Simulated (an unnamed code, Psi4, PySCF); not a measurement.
# C2H2BF at 12 levels of theory: results, times and hardware

C2H2BF (SMILES C#CBF) has 6 atoms, and is taken here as neutral and with spin multiplicity 1. A run at the CCSD(T)/6-31+G* level (76 basis functions) needed 41 s in PySCF, on 1 thread of an Intel Xeon at 2.5 GHz (Skylake/Cascade Lake).

Neighbour distances include: B–F 1.32 Å, C–C 1.21 Å, B–C 1.52 Å, C–H 1.07 Å. The geometry need not be a minimum. Single points, run with PySCF 2.14.0.

| Method | Basis | Energy (hartree) | Correlation energy (hartree) | HOMO–LUMO gap (eV) | Dipole (D) | Wall time | Hardware | Notes |
| --- | --- | --- | --- | --- | --- | --- | --- | --- |
| SVWN5 | 6-31G** (66 functions) | −200.43614 | – | 4.45 | 1.45 | 19 s | 1 thread, Intel Xeon at 2.5 GHz (Skylake/Cascade Lake) | also forces |
| TPSS | pcseg-1 (66 functions) | −202.08126 | – | 4.76 | 1.54 | 47 s | 1 thread, Intel Xeon at 2.5 GHz (Skylake/Cascade Lake) | also forces |
| HF | 6-311+G** (100 functions) | −201.07314 | – | 12.73 | 1.84 | 20 s | 1 thread, Intel Xeon at 2.5 GHz (Skylake/Cascade Lake) | also forces |
| B3LYP | 6-31G* (64 functions) | −202.09278 | – | 6.34 | 1.49 | 29 s | 1 thread, Intel Xeon at 2.5 GHz (Skylake/Cascade Lake) | Cartesian functions; also forces |
| PBE0 | def2-SVP (66 functions) | −201.70701 | – | 6.79 | 1.54 | 29 s | 1 thread, Intel Xeon at 2.5 GHz (Skylake/Cascade Lake) | also forces |
| B2PLYP | pcseg-1 (66 functions) | −201.86473 | – | – | – | 23 s | 1 thread, Intel Xeon at 2.5 GHz (Skylake/Cascade Lake) | 4 frozen orbitals |
| MP2 | pcseg-1 (66 functions) | −201.47135 | −0.50762 | – | – | 11 s | 1 thread, Intel Xeon at 2.5 GHz (Skylake/Cascade Lake) | 4 frozen orbitals; also forces |
| G₀W₀@BP86 | x2c-TZVPPall (152 functions) | – | – | 10.96 | – | 46 s | 1 thread, Arm Neoverse V2 | sfX2C |
| CCSD(T) | 6-31+G* (76 functions) | −201.56216 | −0.53632 | – | – | 41 s | 1 thread, Intel Xeon at 2.5 GHz (Skylake/Cascade Lake) |  |

On like hardware and at like settings, MP2/pcseg-1 took about 0.23 times as long as TPSS/pcseg-1. A ratio under one can come from fewer iterations or a quieter host. No ratio to TPSS/pcseg-1 is drawn for the other higher levels, since the runs differ in hardware or settings. The GW gap is that between quasiparticle levels.

The geometry is the same as above. Single points, computed with Psi4 1.11.

| Method | Basis | Energy (hartree) | Correlation energy (hartree) | HOMO–LUMO gap (eV) | Dipole (D) | Hardware | Notes |
| --- | --- | --- | --- | --- | --- | --- | --- |
| TPSS | pcseg-1 (66 functions) | −202.08126 | – | 4.76 | 1.55 | 1 thread, AMD EPYC 7B13 (Zen 3) |  |
| TPSSh | 6-311+G** (100 functions) | −202.15411 | – | 5.58 | 1.65 | 1 thread, AMD EPYC 9R45 (Zen 5) | also forces |
| B2PLYP | pcseg-1 (66 functions) | −201.86475 | – | – | – | 1 thread, AMD EPYC 7B13 (Zen 3) | 4 frozen orbitals; density fitting for correlation |
| MP2 | pcseg-1 (66 functions) | −201.47135 | −0.50762 | – | – | 1 thread, AMD EPYC 7B13 (Zen 3) | 4 frozen orbitals |
| MP3 | 6-311+G** (100 functions) | −201.63191 | −0.55876 | – | – | 1 thread, AMD EPYC 9R45 (Zen 5) | 4 frozen orbitals |
| CCSD(T) | cc-pVDZ (66 functions) | −201.69481 | −0.55215 | – | – | 1 thread, Intel Xeon Platinum 8259CL (Cascade Lake) | 4 frozen orbitals; DKH3 |

No ratio to TPSS/pcseg-1 is drawn for the higher levels, since the runs differ in hardware or settings.

The geometry is the same as above. Single points with forces, computed with the unnamed code. Each one ran with 1 thread of an Arm Neoverse V1.

| Method | Basis | Energy (hartree) | Correlation energy (hartree) | HOMO–LUMO gap (eV) | Dipole (D) | Notes |
| --- | --- | --- | --- | --- | --- | --- |
| B3LYP | 6-31G* (64 functions) | −202.09278 | – | 6.34 | 1.49 |  |
| B2PLYP | pcseg-1 (66 functions) | −201.86473 | – | – | – | 4 frozen orbitals |
| MP2 | pcseg-1 (66 functions) | −201.47135 | −0.50762 | – | – | 4 frozen orbitals |
| BCCD | pc-1 (66 functions) | −201.49172 | −0.52531 | – | – | 4 frozen orbitals; density fitting; low accuracy setting |

No ratio to B3LYP/6-31G* is drawn for B2PLYP/pcseg-1, MP2/pcseg-1 or BCCD/pc-1, since the runs differ in settings.

The CCSD(T)/6-31+G* run was launched with `OMP_NUM_THREADS=1 python run.py`.

Each time is the wall time of a single run on a host shared with other jobs, which makes it rough. The results hold for the settings shown, and need not be converged.
